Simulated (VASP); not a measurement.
# Timings for MgCd: PBE and r²SCAN

The system is a crystal of composition MgCd. A run at the r²SCAN level (2 atoms, 6×6×6 k mesh) needed 3.3 min in VASP, with 1 MPI rank on an AMD EPYC 7R13 (Zen 3).

Cell: 2 atoms, space group R-3m, edges of 5.164 Å, angles of 36.4°, 21.69 Å³ per atom. Single points with forces and stress, computed with VASP 6.6.1. Settings: no spin polarisation.
- PBE (plane waves to 520 eV with PAW (Cd, Mg); 18×18×18 mesh): 7.5 min with 1 MPI rank on an AMD EPYC 9R14 (Zen 4); no gap, pressure 1.5 GPa
- r²SCAN (plane waves to 660 eV with PAW (Cd, Mg); 6×6×6 mesh): 3.3 min with 1 MPI rank on an AMD EPYC 7R13 (Zen 3); no gap, pressure 0.2 GPa

No ratio is drawn from the two times, since the runs differ in hardware and settings. The time of r²SCAN includes a first step with PBE, which took 38 s.

Each step of the r²SCAN run was launched with `mpirun -np 1 vasp_std > vasp.out`.

Each time is the wall time of a single run on a host shared with other jobs, which makes it rough. The results hold for the settings shown, and need not be converged.
